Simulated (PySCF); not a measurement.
How long does PBE0 take for C7H8O2?

C7H8O2 (SMILES COC12C=CC(C=C1)O2) has 17 atoms, and is taken here as neutral and with spin multiplicity 1. An NMR calculation at the PBE0/pcSseg-1 level (193 basis functions) needed 43 s in PySCF, on 1 thread of an Arm Neoverse N1. Every run below took under a minute.

Neighbour distances: C–O 1.37 to 1.44 Å, C–C 1.32 to 1.55 Å, C–H 1.07 to 1.09 Å. NMR calculations, computed with PySCF 2.14.0 (with in-house routines). Settings: density fitting. Each one ran with 1 thread of an Arm Neoverse N1.

Method  Basis                     Mean C shielding (ppm)  Mean H shielding (ppm)  HOMO–LUMO gap (eV)  Wall time  Notes
revPBE  MINI (53 functions)       116.0                   25.29                   3.13                17 s       also field gradients and a triplet excitation
PBE0    pcSseg-1 (193 functions)  59.9                    26.01                   5.74                43 s

No cost ratio is given, since the runs differ in settings.

Times are wall-clock times, each measured once on a host shared with other jobs, which makes it rough. Results belong to these settings; their convergence is not shown here.
